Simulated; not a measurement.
C2H3AlGe: results and run times by method

C2H3AlGe (SMILES C#[C][Al+][GeH2-]) has 7 atoms, and is taken here as neutral and with spin multiplicity 1. A run at the r²SCAN-D4/def2-SVP level (93 basis functions) took 1.4 s, on 2 threads of an Arm Neoverse V2. Every run below took under ten seconds.

Neighbour distances include: Al–Ge 2.37 Å, Al–C 1.97 Å, C–C 1.22 Å, Ge–H 1.65 Å. Single points, run with an electronic-structure code. Hardware for each run: 2 threads of an Arm Neoverse V2.

Method     Basis                    Energy (hartree)  Wall time  Notes
r²SCAN-D4  def2-SVP (93 functions)  −2396.86923       1.4 s      no search from other starts
HF         STO-3G (40 functions)    −2367.15366       0.12 s

No ratio is drawn from the two times, since the runs differ in settings.

The r²SCAN-D4/def2-SVP run was launched with:
    dft run input.yaml --threads 2 --pin off --max-ram 4350MiB --events-out events.jsonl --progress --plain --runs-dir runs

Each time is the wall time of a single run on a host shared with other jobs, which makes it rough. The program was a development build of December 2026, and later builds may differ in speed. Unless noted, its times include a search for a lower state from other starts. Results belong to these settings; their convergence is not shown here.
